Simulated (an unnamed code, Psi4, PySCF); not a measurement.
# What PBE and CCSD(T) cost for C2H7N

C2H7N has 10 atoms, and is taken here as neutral and with spin multiplicity 1. A run at the CCSD(T)/cc-pVQZ level (375 basis functions) took 12 s in the unnamed code, on one NVIDIA H100 GPU and 2 threads of an AMD EPYC 7R13 (Zen 3).

Neighbour distances: C–N 1.46 Å, N–H 1.02 Å, C–H 1.09 to 1.10 Å. Single points, run with the unnamed code.

| Method | Basis | Energy (hartree) | Correlation energy (hartree) | HOMO–LUMO gap (eV) | Wall time | Hardware | Notes |
| --- | --- | --- | --- | --- | --- | --- | --- |
| PBE | cc-pVQZ (375 functions) | −135.03621 | – | 5.14 | 1.9 s | 1 × NVIDIA H100 + 2 threads, AMD EPYC 7R13 (Zen 3) |  |
| revPBE | cc-pVQZ (375 functions) | −135.17949 | – | – | 1.9 s | 1 × NVIDIA H100 + 2 threads, AMD EPYC 7R13 (Zen 3) |  |
| r²SCAN | cc-pVQZ (375 functions) | −135.13523 | – | – | 2.5 s | 1 × NVIDIA H100 + 2 threads, AMD EPYC 7R13 (Zen 3) |  |
| HF | cc-pVQZ (375 functions) | −134.30165 | – | – | 13 s | 1 thread, AMD EPYC 7R13 (Zen 3) | unrestricted |
| B3LYP | cc-pVQZ (375 functions) | −135.23145 | – | – | 2.8 s | 1 × NVIDIA H100 + 2 threads, AMD EPYC 7R13 (Zen 3) |  |
| PBE0 | cc-pVQZ (375 functions) | −135.05551 | – | 7.33 | 2.2 s | 1 × NVIDIA H100 + 2 threads, AMD EPYC 7R13 (Zen 3) |  |
| ωB97M-V | cc-pVQZ (375 functions) | −135.14216 | – | 10.91 | 6.0 s | 1 × NVIDIA H100 + 2 threads, AMD EPYC 7R13 (Zen 3) |  |
| B2PLYP | cc-pVQZ (375 functions) | −135.10713 | – | – | 4.0 s | 1 × NVIDIA H100 + 2 threads, AMD EPYC 7R13 (Zen 3) | 3 frozen orbitals |
| RPA@PBE | cc-pVQZ (375 functions) | −135.30962 | −1.03851 | – | 3.9 s | 1 × NVIDIA H100 + 2 threads, AMD EPYC 7R13 (Zen 3) | 3 frozen orbitals |
| MRCISD+Q(8,8) | cc-pVDZ (77 functions) | −134.77024 | – | – | 7.5 s | 1 × NVIDIA H100 + 2 threads, AMD EPYC 7R13 (Zen 3) | frozen core |
| CCSD(T) | cc-pVQZ (375 functions) | −134.96892 | −0.66727 | – | 12 s | 1 × NVIDIA H100 + 2 threads, AMD EPYC 7R13 (Zen 3) | 3 frozen orbitals |
| BCCD(T) | cc-pVQZ (375 functions) | −134.96904 | −0.66739 | – | 8.0 s | 1 × NVIDIA H100 + 2 threads, AMD EPYC 7R13 (Zen 3) | 3 frozen orbitals |
| CCSDT(Q) | cc-pVDZ (77 functions) | −134.77792 | −0.52684 | – | 12 s | 1 × NVIDIA H100 + 2 threads, AMD EPYC 7R13 (Zen 3) | 3 frozen orbitals |
| CCSDTQ | STO-3G (22 functions) | −132.81286 | −0.20239 | – | 32 s | 1 thread, AMD EPYC 7R13 (Zen 3) | 3 frozen orbitals |

No ratio to PBE/cc-pVQZ is drawn for the higher levels, because of different hardware or settings or a GPU on a shared host.

Another geometry was used too. Neighbour distances: C–N 1.44 Å, N–H 1.01 Å, C–H 1.09 to 1.10 Å. Single points, run with Psi4 1.11. Settings: cc-pVDZ (77 functions).

| Method | Energy (hartree) | Correlation energy (hartree) | HOMO–LUMO gap (eV) | Dipole (D) | Notes |
| --- | --- | --- | --- | --- | --- |
| PBE | −134.97348 | – | 5.70 | 0.79 |  |
| r²SCAN | −135.07765 | – | 6.71 | 0.83 |  |
| HF | −134.25136 | – | 14.86 | 0.99 |  |
| PBE0 | −134.99979 | – | 8.11 | 0.87 | also forces |
| DSD-PBEP86 | −134.86349 | – | – | – | 3 frozen orbitals; density fitting for correlation |
| MP2 | −134.71842 | −0.46706 | – | – | 3 frozen orbitals |
| MP3 | −134.75576 | −0.50440 | – | – | 3 frozen orbitals |
| CCSD(T) | −134.77572 | −0.52436 | – | – | 3 frozen orbitals |

MP2 gives 89 % of the correlation energy of CCSD(T).

Neighbour distances at the start: C–N 1.45 Å, N–H 1.03 Å, C–H 1.11 to 1.12 Å. Geometry optimisations, run with the unnamed code.

| Method | Basis | Energy (hartree) | Dipole (D) | Wall time | Hardware | Notes |
| --- | --- | --- | --- | --- | --- | --- |
| PBE-D4 | def2-SVP (77 functions) | −134.87796 | 0.85 | 2.7 s | 2 threads, Intel Xeon Platinum 8488C (Sapphire Rapids) |  |
| r²SCAN-D4 | def2-TZVPP (191 functions) | −135.12991 | 0.94 | 25 s | 4 threads, Intel Xeon Platinum 8259CL (Cascade Lake) |  |
| B3LYP-D4 | def2-TZVPP (191 functions) | −135.23205 | 0.93 | 25 s | 4 threads, Intel Xeon Platinum 8259CL (Cascade Lake) |  |
| B2PLYP | def2-TZVPP (191 functions) | −135.09031 | – | 1.7 min | 4 threads, AMD EPYC (Zen 3) | 3 frozen orbitals |

No ratio to PBE-D4/def2-SVP is drawn for r²SCAN-D4/def2-TZVPP, B3LYP-D4/def2-TZVPP or B2PLYP/def2-TZVPP, since the runs differ in hardware and settings.

Another geometry was used too. Neighbour distances: C–N 1.44 Å, N–H 1.02 Å, C–H 1.10 to 1.11 Å. Single points, run with PySCF 2.14.0 (with in-house routines). Settings: def2-TZVP (135 functions); density fitting. Each one ran with 1 thread of an Arm Neoverse V1.

| Method | Energy (hartree) | HOMO–LUMO gap (eV) | Dipole (D) |
| --- | --- | --- | --- |
| BLYP-D3(BJ) | −135.15150 | 5.19 | 0.85 |
| r²SCAN-D3(BJ) | −135.12639 | 6.35 | 0.88 |
| HF | −134.29294 | 13.68 | 1.00 |
| PBE0-D3(BJ) | −135.05073 | 7.55 | 0.91 |

No ratio to BLYP-D3(BJ) is drawn for r²SCAN-D3(BJ) or PBE0-D3(BJ), because of different settings or a very short run.

The CCSD(T)/cc-pVQZ run was launched with `dft run in.yaml --threads 2 --pin off --events-out ev --progress --plain --max-ram 15360MiB --backend cuda --devices 0, --max-vram 18GiB`.

Times are wall-clock times, each measured once on a host shared with other jobs, which makes it rough. Other jobs may have used the GPU too. The times of the unnamed code are those of a development build of December 2026. Unless noted, its times include a search for a lower state from other starts. Results belong to these settings; their convergence is not shown here.
